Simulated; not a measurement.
# What PBE and PBE0 cost for CuP2H6

CuP2H6 has 9 atoms, and is taken here as neutral and with spin multiplicity 2. A run at the PBE0-D4/def2-TZVP level (155 basis functions) took 12 s, on 4 threads of an Arm Neoverse V1, building on an earlier run.

Neighbour distances: Cu–P 2.24 Å, P–H 1.43 Å. Single points, run with an electronic-structure code. Settings: def2-TZVP (155 functions); unrestricted; no search from other starts; started from an earlier run. Hardware for each run: 4 threads of an Arm Neoverse V1.
- PBE-D4: 7.0 s; energy −2326.23952 hartree
- r²SCAN-D4: 15 s; energy −2326.73625 hartree
- PBE0-D4: 12 s; energy −2326.29085 hartree

No ratio to PBE-D4 is drawn for r²SCAN-D4 or PBE0-D4, because of a start from an earlier run.

The PBE0-D4 run was launched with `dft run in.yaml --threads 4 --pin off --events-out ev --progress --plain --max-ram 3916MiB`.

Times are wall-clock times, each measured once on a shared host, where other jobs can slow it. The program was a development build of December 2026, and later builds may differ in speed. The results hold for the settings shown, and need not be converged.
